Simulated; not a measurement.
# BSiH4OF: results and run times by method

BSiH4OF (SMILES OB(F)[SiH3]) has 8 atoms, and is taken here as neutral and with spin multiplicity 3, which need not be its ground state. A run at the ωB97X-V/def2-mTZVPP level (114 basis functions) finished in 8.0 s, on 2 threads of an Intel Xeon Platinum 8488C (Sapphire Rapids). Every run below took under ten seconds.

Neighbour distances include: B–Si 2.04 Å, B–F 1.33 Å, B–O 1.35 Å, Si–H 1.49 Å. Single point with forces, run with an electronic-structure code. Settings: def2-mTZVPP (114 functions); unrestricted. ωB97X-V took 8.0 s on 2 threads of an Intel Xeon Platinum 8488C (Sapphire Rapids). Result: energy −491.67771 hartree, dipole 3.08 D.

Another geometry was used too. Neighbour distances include: B–Si 2.08 Å, B–F 1.31 Å, B–O 1.39 Å, Si–H 1.42 to 1.55 Å. The geometry need not be a minimum. Single point, run with an electronic-structure code. Settings: STO-3G (28 functions); unrestricted. PBE-QIDH (8 frozen orbitals) took 2.3 s on 2 threads of an Intel Xeon Platinum 8488C (Sapphire Rapids). Result: energy −484.91692 hartree.

The ωB97X-V/def2-mTZVPP run was launched with `dft run in.yaml --threads 2 --pin off --events-out ev --progress --plain --max-ram 4352MiB`.

Times are wall-clock times, each measured once on a shared host, where other jobs can slow it. The times of the program are those of a development build of December 2026. Unless noted, its times include a search for a lower state from other starts. The results hold for the settings shown, and need not be converged.
